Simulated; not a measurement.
# How long does RPA@PBE take for Nb3?

Nb3 has 3 atoms, and is taken here with a charge of +1 and with spin multiplicity 1. A run at the RPA@PBE/def2-TZVP level (120 basis functions) finished in 4.5 s, on 4 threads of an Arm Neoverse V1, building on an earlier run.

Neighbour distances: Nb–Nb 2.29 to 2.55 Å. Single points, run with an electronic-structure code. Settings: def2-TZVP (120 functions); core potential; started from an earlier run. Hardware for each run: 4 threads of an Arm Neoverse V1.

| Method | Energy (hartree) | Correlation energy (hartree) | HOMO–LUMO gap (eV) | Wall time | Notes |
| --- | --- | --- | --- | --- | --- |
| PBE-D4 | −170.64051 | – | 0.28 | 1.4 s | no search from other starts |
| revPBE-D4 | −170.72851 | – | 0.31 | 1.4 s | no search from other starts |
| B97M-V | −170.53417 | – | 0.46 | 6.5 s | no search from other starts |
| r²SCAN-D4 | −170.61222 | – | 0.50 | 3.3 s | no search from other starts |
| PBE0-D4 | −170.48080 | – | 2.00 | 5.5 s |  |
| r²SCANh-D4 | −170.54158 | – | 1.16 | 7.5 s | no search from other starts |
| MP2 | −169.94835 | −1.36282 | – | 5.5 s | no frozen orbitals; no search from other starts |
| RPA@PBE | −170.18605 | −1.68312 | – | 4.5 s | no frozen orbitals; no search from other starts |

No ratio to PBE-D4 is drawn for the higher levels, because of different settings or a start from an earlier run.

The RPA@PBE run was launched with `dft run in.yaml --threads 4 --pin off --events-out ev --progress --plain --max-ram 3916MiB`.

Times are wall-clock times, each measured once on a shared host, where other jobs can slow it. The program was a development build of December 2026, and later builds may differ in speed. Unless noted, its times include a search for a lower state from other starts. The results hold for the settings shown, and need not be converged.
